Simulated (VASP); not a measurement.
# How long does r²SCAN take for Na?

The system is a crystal of composition Na. A relaxation of cell and atoms at the r²SCAN level (1 atom, 13×13×13 k mesh) finished in 4.4 min in VASP, with 1 MPI rank on an AMD EPYC (Zen 5). Every run below took under five minutes.

Starting cell: 1 atom, space group Pm-3m, edges of 3.510 Å, angles of 90°, 43.24 Å³ per atom. Relaxations of cell and atoms, computed with VASP 6.6.1. Settings: no spin polarisation.
- PBE (plane waves to 600 eV with PAW (Na_pv); 12×12×12 mesh): 34 s with 1 MPI rank on an Intel Xeon Platinum 8259CL (Cascade Lake); relaxed volume 39.49 Å³/atom, no gap
- r²SCAN (plane waves to 550 eV with PAW (Na_pv); 13×13×13 mesh): 4.4 min with 1 MPI rank on an AMD EPYC (Zen 5); relaxed volume 40.02 Å³/atom, no gap

No ratio is drawn from the two times, since the runs differ in hardware and settings. The time of r²SCAN includes a first relaxation with PBE, which took 47 s.

Each step of the r²SCAN run was launched with `mpirun -np 1 vasp_std > vasp.out`.

Times are wall-clock times, each measured once on a host shared with other jobs, which makes it rough. The results hold for the settings shown, and need not be converged.
